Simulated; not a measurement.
# What HF and r²SCAN cost for AlNH5Se

AlNH5Se has 8 atoms, and is taken here with a charge of +1 and with spin multiplicity 1. A run at the r²SCAN-D4/def2-SVP level (89 basis functions) needed 1.1 s, on 2 threads of an Arm Neoverse V2. Every run below took under ten seconds.

Neighbour distances: Al–Se 2.26 Å, Al–N 1.75 Å, Se–H 1.46 Å, N–H 1.02 Å. No bond of normal length joins AlNH3Se, H and H, which come within 0.85 Å. Single points, computed with an electronic-structure code. Hardware for each run: 2 threads of an Arm Neoverse V2.
- r²SCAN-D4 (def2-SVP, 89 functions; no search from other starts): 1.1 s; energy −2701.01148 hartree
- HF (STO-3G, 37 functions): 0.12 s; energy −2669.05044 hartree

No cost ratio is given, since the runs differ in settings.

The r²SCAN-D4/def2-SVP run was launched with `dft run input.yaml --threads 2 --pin off --max-ram 4350MiB --events-out events.jsonl --progress --plain --runs-dir runs`.

Times are wall-clock times, each measured once on a host shared with other jobs, which makes it rough. The program was a development build of December 2026, and later builds may differ in speed. Unless noted, its times include a search for a lower state from other starts. Results belong to these settings; their convergence is not shown here.
